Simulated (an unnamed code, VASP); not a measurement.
# What PBE and HSE06 cost for ZnAl31HO48

The system is a supercell of composition ZnAl31HO48 with a charge of −1 per cell. A run at the HSE06 level (81 atoms, 1×1×1 k mesh) took 1.9 min in the unnamed code, on 8 threads of an Arm Neoverse V2, building on an earlier run.

Cell: 81 atoms, edges of 10.361 Å, angles of 55.3°, 8.65 Å³ per atom. Single points with forces, run with the unnamed code. Settings: spin-polarised; total moment held. Hardware for each run: 8 threads of an Arm Neoverse V2.

| Method | Basis | k mesh | Gap (eV) | Largest force (eV/Å) | Net moment (μB) | Wall time | Notes |
| --- | --- | --- | --- | --- | --- | --- | --- |
| PBE | PAW (an earlier set), 420 eV | 2×2×2 shifted | none | 0.279 | 1.00 | 73 s | started from an earlier run; also populations, field gradients and analysis of states |
| r²SCAN | PAW (an earlier set), 500 eV | 1×1×1 | 0.07 | 0.416 | 1.00 | 19 s |  |
| HSE06 | PAW (an earlier set), 420 eV | 1×1×1 | 0.36 | 0.573 | 1.00 | 1.9 min | started from an earlier run; also populations, field gradients and analysis of states |

No ratio to PBE is drawn for r²SCAN or HSE06, since the runs differ in settings. At one k point in this cell, the results of HSE06 may be off.

The cell is the same as above. Single points with forces, stress and populations, run with VASP 6.6.1. Settings: a 1×1×1 k mesh; spin-polarised; total moment held.

| Method | Basis | Largest force (eV/Å) | Net moment (μB) | Hardware | Notes |
| --- | --- | --- | --- | --- | --- |
| PBE | PAW (Al, H, O, Zn), 520 eV | 0.087 | 1.00 | 1 MPI rank, AMD EPYC 7R13 (Zen 3) |  |
| r²SCAN | PAW (Al, H, O, Zn), 580 eV | 0.282 | 1.00 | 1 × NVIDIA H100 + 1 MPI rank, AMD EPYC 7R13 (Zen 3) | also fields on a grid |

The HSE06 run was launched with `dft run input.yaml --threads 8 --pin off --max-ram 19783MiB --backend cpu --events-out ev --progress --plain --runs-dir out`.

Times are wall-clock times, each measured once on a host shared with other jobs, which makes it rough. The unnamed code was a development build of December 2026, and later builds may differ in speed. With spin, its times can include a search for a lower state. Gaps lie between the cell's highest filled and lowest empty level on the k mesh. The 1×1×1 mesh is coarse, and a denser one would cost more. Results belong to these settings; their convergence is not shown here.
